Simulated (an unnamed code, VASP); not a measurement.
# The cost of calculations on PtSeS

The system is a crystal of composition PtSeS. A run at the HSE06 level (3 atoms, 6×6×4 k mesh) took 37 s in the unnamed code, on one NVIDIA H100 GPU and 2 threads of an AMD EPYC 7R13 (Zen 3).

Cell: 3 atoms, space group P3m1, edges of 3.682, 3.682 and 5.426 Å, angles of 90°, 90° and 120°, 21.24 Å³ per atom. Single points with forces and stress, computed with the unnamed code. Settings: no spin polarisation.

| Method | Basis | k mesh | Gap (eV) | Pressure (GPa) | Largest force (eV/Å) | Wall time | Hardware | Notes |
| --- | --- | --- | --- | --- | --- | --- | --- | --- |
| PBE | PAW, 420 eV | 6×6×4 | 0.47 | −0.6 | 0.192 | 1.9 s | 1 thread, Intel Xeon 6975P-C (Granite Rapids) |  |
| r²SCAN | PAW, 500 eV | 8×8×5 | 0.67 | −3.0 | 0.362 | 26 s | 1 thread, Intel Xeon at 2.3 GHz | also bands on a path and band characters |
| HSE06 | PAW, 420 eV | 6×6×4 | 0.96 | −4.8 | 0.685 | 37 s | 1 × NVIDIA H100 + 2 threads, AMD EPYC 7R13 (Zen 3) | also bands on a path |
| PBE0 | PAW, 420 eV | 6×6×4 | 1.60 | −4.9 | 0.685 | 42 s | 1 × NVIDIA H100 + 2 threads, AMD EPYC 7R13 (Zen 3) | also bands on a path and fields on a grid |

No ratio to PBE is drawn for r²SCAN, HSE06 or PBE0, since the runs differ in hardware and settings. The gap is 0.49 eV wider with HSE06 than with PBE.

The cell is the same as above. Single points with forces and stress, run with VASP 6.6.1.

| Method | Basis | k mesh | Gap (eV) | Pressure (GPa) | Largest force (eV/Å) | Hardware | Notes |
| --- | --- | --- | --- | --- | --- | --- | --- |
| PBE | PAW (Pt, S, Se), 500 eV | 5×5×3 | 0.79 | −0.8 | 0.190 | 1 MPI rank, Intel Xeon Platinum 8559C (Emerald Rapids) | no spin polarisation |
| r²SCAN+U | PAW (Pt, S, Se), 550 eV | 6×6×4 | 0.57 | −3.3 | 0.376 | 1 MPI rank, Intel Xeon Platinum 8375C (Ice Lake) | U = 1 eV on Pt; spin-polarised; also populations |
| PBE0 | PAW (Pt, S, Se), 400 eV | 6×6×4 | 1.61 | −5.2 | 0.688 | 1 MPI rank, AMD EPYC 7R13 (Zen 3) | no spin polarisation; also fields on a grid |

Starting cell: 3 atoms, space group P3m1, edges of 3.673, 3.673 and 5.456 Å, angles of 90°, 90° and 120°, 21.24 Å³ per atom. Relaxations at fixed volume, computed with the unnamed code. Settings: an 8×8×4 k mesh; no spin polarisation. Each one ran with 4 threads of an Arm Neoverse V1.

| Method | Basis | Gap (eV) | Wall time |
| --- | --- | --- | --- |
| revPBE | PAW, 420 eV | 0.58 | 7.2 s |
| r²SCAN-D4 | PAW, 500 eV | 0.87 | 21 s |

No ratio is drawn from the two times, since the runs differ in settings.

The r²SCAN-D4 run was launched with `dft run input.yaml --threads 4 --pin off --max-ram 8192MiB --backend cpu --events-out ev --progress --plain --runs-dir out`.

Times are wall-clock times, each measured once on a shared host, where other jobs can slow it. Other jobs may have used the GPU too. The unnamed code was a development build of December 2026, and later builds may differ in speed. Gaps are read on the k mesh, which can miss the band edges. The results hold for the settings shown, and need not be converged.
